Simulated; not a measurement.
# Si32C32H at 5 levels of theory: results, times and hardware

The system is a supercell of composition Si32C32H with a charge of −1 per cell. A run at the HSE06 level (65 atoms, 1×1×1 shifted k mesh) finished in 7.0 s, on one NVIDIA GB200 GPU and 8 threads of an Arm Neoverse V2.

Cell: 65 atoms, edges of 8.714 Å, angles of 90°, 10.18 Å³ per atom. Single points with forces, populations and analysis of states, computed with an electronic-structure code. Settings: a 1×1×1 shifted k mesh; no spin polarisation; symmetry off.

| Method | Basis | Gap (eV) | Largest force (eV/Å) | Wall time | Hardware |
| --- | --- | --- | --- | --- | --- |
| LDA | PAW, 420 eV | 1.96 | 0.043 | 8.2 s | 1 × NVIDIA H100 + 2 threads, AMD EPYC 7R13 (Zen 3) |
| PBE | PAW, 420 eV | 2.04 | 0.074 | 4.3 s | 1 × NVIDIA H100 + 2 threads, AMD EPYC 7R13 (Zen 3) |
| r²SCAN | PAW, 500 eV | 2.38 | 0.257 | 9.2 s | 1 × NVIDIA H100 + 2 threads, AMD EPYC 7R13 (Zen 3) |
| HSE06 | PAW, 420 eV | – | 0.230 | 7.0 s | 1 × NVIDIA GB200 + 8 threads, Arm Neoverse V2 |
| PBE0 | PAW, 420 eV | – | 0.246 | 30 s | 1 × NVIDIA H100 + 2 threads, AMD EPYC 7R13 (Zen 3) |

No ratio to PBE is drawn for r²SCAN, HSE06 or PBE0, because of different hardware or settings or a GPU on a shared host. At one k point in this cell, the results of HSE06 and PBE0 may be off.

The HSE06 run was launched with `dft run in.yaml --threads 8 --pin off --max-ram 118750MiB --runs-dir r --events-out ev --progress --plain --backend cuda --devices 0, --max-vram 170GiB`.

Times are wall-clock times, each measured once on a host shared with other jobs, which makes it rough. Other jobs may have used the GPU too. The program was a development build of December 2026, and later builds may differ in speed. Gaps lie between the cell's highest filled and lowest empty level on the k mesh. The 1×1×1 mesh is coarse, and a denser one would cost more. Results belong to these settings; their convergence is not shown here.
